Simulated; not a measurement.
# CH10BNSi2 at 2 levels of theory: results, times and hardware

CH10BNSi2 (SMILES BN([SiH3])[SiH2]C) has 15 atoms, and is taken here as neutral and with spin multiplicity 3, which need not be its ground state. A run at the r²SCAN-D4/def2-SVP level (128 basis functions) took 4.8 s, on 2 threads of an Intel Xeon Platinum 8375C (Ice Lake). Every run below took under ten seconds.

Neighbour distances include: Si–N 1.75 to 1.76 Å, Si–C 1.86 Å, B–N 1.41 Å, Si–H 1.48 to 1.49 Å. Single point, computed with an electronic-structure code. Settings: STO-3G (43 functions); unrestricted. revPBE0-D3(BJ)-ATM took 2.5 s on 2 threads of an AMD EPYC 7R13 (Zen 3). Result: energy −694.24678 hartree.

Another geometry was used too. Neighbour distances include: Si–N 1.75 to 1.77 Å, Si–C 1.90 Å, B–N 1.40 Å, Si–H 1.46 to 1.47 Å. Single point, computed with an electronic-structure code. Settings: def2-SVP (128 functions); unrestricted; no search from other starts. r²SCAN-D4 took 4.8 s on 2 threads of an Intel Xeon Platinum 8375C (Ice Lake). Result: energy −702.16590 hartree.

The r²SCAN-D4/def2-SVP run was launched with `dft run input.yaml --threads 2 --pin off --max-ram 5220MiB --events-out events.jsonl --progress --plain --runs-dir runs`.

Times are wall-clock times, each measured once on a shared host, where other jobs can slow it. The times of the program are those of a development build of December 2026. Unless noted, its times include a search for a lower state from other starts. The results hold for the settings shown, and need not be converged.
